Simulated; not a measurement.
# How long does CCSD(T) take for C2H5LiO?

C2H5LiO has 9 atoms, and is taken here as neutral and with spin multiplicity 1. A run at the CCSD(T)/def2-TZVP level (137 basis functions) took 36 s, on 1 thread of an Arm Neoverse V2. Every run below took under a minute.

Neighbour distances include: C–C 1.34 Å, Li–O 1.58 Å, Li–C 2.41 Å, O–H 0.96 Å. Single points, computed with an electronic-structure code. Each one ran with 1 thread of an Arm Neoverse V2.

| Method | Basis | Energy (hartree) | Correlation energy (hartree) | HOMO–LUMO gap (eV) | Dipole (D) | Wall time | Notes |
| --- | --- | --- | --- | --- | --- | --- | --- |
| PBE0 | def2-TZVPD (176 functions) | −161.83538 | – | 4.55 | 5.08 | 6.6 s | also forces |
| CCSD(T) | def2-TZVP (137 functions) | −161.70242 | −0.67568 | – | – | 36 s | 3 frozen orbitals |

No ratio is drawn from the two times, since the runs differ in settings.

Another geometry was used too. Neighbour distances include: C–C 1.32 Å, Li–O 1.54 Å, Li–C 2.40 to 2.41 Å, O–H 0.95 Å. Single point, run with an electronic-structure code. Settings: def2-SVP (76 functions); no search from other starts. r²SCAN-D4 took 2.2 s on 1 thread of an Arm Neoverse V2. Result: energy −161.74497 hartree.

The CCSD(T)/def2-TZVP run was launched with `dft run input.yaml --threads 1 --pin off --max-ram 2610MiB --events-out events.jsonl --progress --plain --runs-dir runs`.

Each time is the wall time of a single run on a host shared with other jobs, which makes it rough. The times of the program are those of a development build of December 2026. Unless noted, its times include a search for a lower state from other starts. Results belong to these settings; their convergence is not shown here.
